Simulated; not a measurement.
# Timings for CBFO2: HF and r²SCAN

CBFO2 (SMILES O=C1OB1F) has 5 atoms, and is taken here as neutral and with spin multiplicity 1. A run at the r²SCAN-D4/def2-SVP level (70 basis functions) needed 2.4 s, on 1 thread of an Intel Xeon at 2.5 GHz (Skylake/Cascade Lake). Every run below took under ten seconds.

Neighbour distances: C–O 1.18 to 1.41 Å, B–F 1.30 Å, B–O 1.38 Å, B–C 1.48 Å. Single points, run with an electronic-structure code. Each one ran with 1 thread of an Intel Xeon at 2.5 GHz (Skylake/Cascade Lake).
- r²SCAN-D4 (def2-SVP, 70 functions; no search from other starts): 2.4 s; energy −312.90437 hartree
- HF (STO-3G, 25 functions): 0.27 s; energy −307.51537 hartree

No ratio is drawn from the two times, since the runs differ in settings.

The r²SCAN-D4/def2-SVP run was launched with `dft run input.yaml --threads 1 --pin off --max-ram 2610MiB --events-out events.jsonl --progress --plain --runs-dir runs`.

Times are wall-clock times, each measured once on a shared host, where other jobs can slow it. The times of the program are those of a development build of December 2026. Unless noted, its times include a search for a lower state from other starts. The results hold for the settings shown, and need not be converged.
